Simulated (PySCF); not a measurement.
# How long does B3LYP take for C2H3BF4?

C2H3BF4 (SMILES FBCC(F)(F)F) has 10 atoms, and is taken here as neutral and with spin multiplicity 1. An NMR calculation at the B3LYP/pcSseg-2 level (294 basis functions) finished in 31 s in PySCF, on 1 thread of an Arm Neoverse V1. Every run below took under a minute.

Neighbour distances include: C–F 1.34 Å, B–F 1.32 Å, C–C 1.50 Å, B–C 1.57 Å. NMR calculations, run with PySCF 2.14.0 (with in-house routines). Settings: pcSseg-2 (294 functions); density fitting. Each one ran with 1 thread of an Arm Neoverse V1.

| Method | Mean C shielding (ppm) | Mean H shielding (ppm) | HOMO–LUMO gap (eV) | Wall time |
| --- | --- | --- | --- | --- |
| BLYP | 86.6 | 28.22 | 5.94 | 44 s |
| PBE | 91.6 | 27.98 | 5.86 | 44 s |
| B3LYP | 93.5 | 28.32 | 8.02 | 31 s |
| B97-2 | 100.4 | 28.33 | 8.24 | 32 s |
| ωB97X-D | 99.9 | 28.34 | 12.37 | 42 s |

With matching settings and hardware, B3LYP took about 0.70 times as long as PBE. A ratio under one can come from fewer iterations or a quieter host.

Each time is the wall time of a single run on a shared host, where other jobs can slow it. The results hold for the settings shown, and need not be converged.
